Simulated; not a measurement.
# AlSi2NH3Cl at 2 levels of theory: results, times and hardware

AlSi2NH3Cl (SMILES [Cl][AlH][N]1[SiH]=[SiH]1) has 8 atoms, and is taken here as neutral and with spin multiplicity 1. A run at the r²SCAN-D4/def2-SVP level (101 basis functions) needed 1.5 s, on 2 threads of an Intel Xeon Platinum 8375C (Ice Lake). Every run below took under ten seconds.

Neighbour distances include: Al–Cl 2.03 Å, Si–Si 2.35 Å, Si–N 1.76 Å, Al–N 1.78 Å. Single points, computed with an electronic-structure code. Each one ran with 2 threads of an Intel Xeon Platinum 8375C (Ice Lake).

| Method | Basis | Energy (hartree) | HOMO–LUMO gap (eV) | Wall time | Notes |
| --- | --- | --- | --- | --- | --- |
| r²SCAN-D4 | def2-SVP (101 functions) | −1337.58942 | 0.87 | 1.5 s | no search from other starts |
| HF | STO-3G (44 functions) | −1320.30124 | – | 0.20 s |  |

No ratio is drawn from the two times, since the runs differ in settings.

The r²SCAN-D4/def2-SVP run was launched with `dft run input.yaml --threads 2 --pin off --max-ram 4350MiB --events-out events.jsonl --progress --plain --runs-dir runs`.

Each time is the wall time of a single run on a host shared with other jobs, which makes it rough. The program was a development build of December 2026, and later builds may differ in speed. Unless noted, its times include a search for a lower state from other starts. Results belong to these settings; their convergence is not shown here.
